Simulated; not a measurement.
What r²SCAN and PBE0 cost for C4H7ClSi

C4H7ClSi (SMILES C#C[Si](C)(C)Cl) has 13 atoms, and is taken here as neutral and with spin multiplicity 3, which need not be its ground state. A run at the PBE0/def2-SVPD level (187 basis functions) needed 22 s, on 2 threads of an Intel Xeon 6975P-C (Granite Rapids). Every run below took under a minute.

Neighbour distances: Si–Cl 2.10 Å, Si–C 1.84 to 1.88 Å, C–C 1.23 Å, C–H 1.08 to 1.11 Å. Single point, run with an electronic-structure code. Settings: def2-SVPD (187 functions); unrestricted. PBE0 took 22 s on 2 threads of an Intel Xeon 6975P-C (Granite Rapids). Result: energy −905.37106 hartree.

Another geometry was used too. Neighbour distances: Si–Cl 2.04 Å, Si–C 1.86 to 1.90 Å, C–C 1.20 Å, C–H 1.05 to 1.09 Å. Single point, run with an electronic-structure code. Settings: def2-SVP (127 functions); unrestricted; no search from other starts. r²SCAN-D4 took 4.5 s on 2 threads of an Intel Xeon 6975P-C (Granite Rapids). Result: energy −905.65902 hartree.

The PBE0/def2-SVPD run was launched with:
    dft run input.yaml --threads 2 --pin off --max-ram 5220MiB --events-out events.jsonl --progress --plain --runs-dir runs

Each time is the wall time of a single run on a shared host, where other jobs can slow it. The times of the program are those of a development build of December 2026. Unless noted, its times include a search for a lower state from other starts. Results belong to these settings; their convergence is not shown here.
